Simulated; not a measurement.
# The cost of calculations on C4H9BSi

C4H9BSi (SMILES BC[SiH](C)C#C) has 15 atoms, and is taken here as neutral and with spin multiplicity 1. A run at the CCSD(T)/def2-SVP level (133 basis functions) finished in 21 s, on 2 threads of an Arm Neoverse V2. Every run below took under a minute.

Neighbour distances include: Si–C 1.84 to 1.90 Å, C–C 1.22 Å, B–C 1.54 Å, Si–H 1.49 Å. Single points, run with an electronic-structure code. Hardware for each run: 2 threads of an Arm Neoverse V2.

| Method | Basis | Energy (hartree) | Correlation energy (hartree) | Wall time | Notes |
| --- | --- | --- | --- | --- | --- |
| MP2 | def2-TZVPP (323 functions) | −471.23857 | −0.87728 | 9.6 s | 10 frozen orbitals |
| CCSD(T) | def2-SVP (133 functions) | −470.86999 | −0.81419 | 21 s | 10 frozen orbitals |

No ratio is drawn from the two times, since the runs differ in settings.

Another geometry was used too. Neighbour distances include: Si–C 1.85 to 1.93 Å, C–C 1.20 Å, B–C 1.54 Å, Si–H 1.48 Å. Single point, computed with an electronic-structure code. Settings: def2-SVP (133 functions); no search from other starts. r²SCAN-D4 took 2.3 s on 2 threads of an Arm Neoverse V2. Result: energy −471.74605 hartree, HOMO–LUMO gap 5.28 eV.

The CCSD(T)/def2-SVP run was launched with `dft run input.yaml --threads 2 --pin off --max-ram 5220MiB --events-out events.jsonl --progress --plain --runs-dir runs`.

Each time is the wall time of a single run on a shared host, where other jobs can slow it. The program was a development build of December 2026, and later builds may differ in speed. Unless noted, its times include a search for a lower state from other starts. Results belong to these settings; their convergence is not shown here.
